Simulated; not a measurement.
# The cost of calculations on C5H4BrNS

C5H4BrNS (SMILES C=Cc1scnc1Br) has 12 atoms, and is taken here as neutral and with spin multiplicity 1. A run at the CCSD(T)/def2-SVP level (154 basis functions) finished in 2.2 min, on 2 threads of an Arm Neoverse V1. Every run below took under five minutes.

Neighbour distances include: C–Br 1.89 Å, C–S 1.75 Å, C–N 1.31 to 1.36 Å, C–C 1.35 to 1.45 Å. Single points, computed with an electronic-structure code. Each run used 2 threads of an Arm Neoverse V1.

| Method | Basis | Energy (hartree) | Correlation energy (hartree) | Wall time | Notes |
| --- | --- | --- | --- | --- | --- |
| MP2 | def2-TZVPP (332 functions) | −3217.56008 | −1.44344 | 37 s | 20 frozen orbitals |
| CCSD(T) | def2-SVP (154 functions) | −3216.65281 | −1.26844 | 2.2 min | 20 frozen orbitals |

No ratio is drawn from the two times, since the runs differ in settings.

Another geometry was used too. Neighbour distances include: C–Br 1.88 Å, C–S 1.73 to 1.74 Å, C–N 1.28 to 1.35 Å, C–C 1.33 to 1.44 Å. Single point, computed with an electronic-structure code. Settings: def2-SVP (154 functions); no search from other starts. r²SCAN-D4 took 6.3 s on 2 threads of an Arm Neoverse V1. Result: energy −3219.21711 hartree, HOMO–LUMO gap 3.45 eV.

The CCSD(T)/def2-SVP run was launched with `dft run input.yaml --threads 2 --pin off --max-ram 5220MiB --events-out events.jsonl --progress --plain --runs-dir runs`.

Each time is the wall time of a single run on a shared host, where other jobs can slow it. The times of the program are those of a development build of December 2026. Unless noted, its times include a search for a lower state from other starts. Results belong to these settings; their convergence is not shown here.
